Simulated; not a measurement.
# The cost of calculations on AlH2TeCl

AlH2TeCl has 5 atoms, and is taken here as neutral and with spin multiplicity 1. A run at the CCSD(T)/def2-TZVPP level (162 basis functions) needed 32 s, on 2 threads of an Intel Xeon Platinum 8259CL (Cascade Lake).

Neighbour distances: Te–Cl 2.51 Å, Al–Te 2.64 Å, Te–H 1.66 Å, Al–H 1.61 Å. Single points, computed with an electronic-structure code. Settings: def2-TZVPP (162 functions); core potential. Each one ran with 2 threads of an Intel Xeon Platinum 8259CL (Cascade Lake).
- PBE-D4: 2.0 s; energy −971.53357 hartree
- r²SCAN-D4: 3.4 s; energy −971.90127 hartree
- B3LYP-D4: 3.3 s; energy −971.99301 hartree
- PBE0-D4: 3.4 s; energy −971.60137 hartree, HOMO–LUMO gap 3.47 eV
- ωB97M-V: 9.0 s; energy −971.77163 hartree
- CCSD(T) (14 frozen orbitals): 32 s; energy −970.33839 hartree, correlation energy −0.77660 hartree

With matching settings and hardware, r²SCAN-D4 took about 1.7 times as long as PBE-D4, ωB97M-V about 4.5 times and CCSD(T) about 16 times.

The CCSD(T) run was launched with `dft run in.yaml --threads 2 --pin off --events-out ev --progress --plain --max-ram 4352MiB`.

Each time is the wall time of a single run on a shared host, where other jobs can slow it. The times of the program are those of a development build of December 2026. Unless noted, its times include a search for a lower state from other starts. The results hold for the settings shown, and need not be converged.
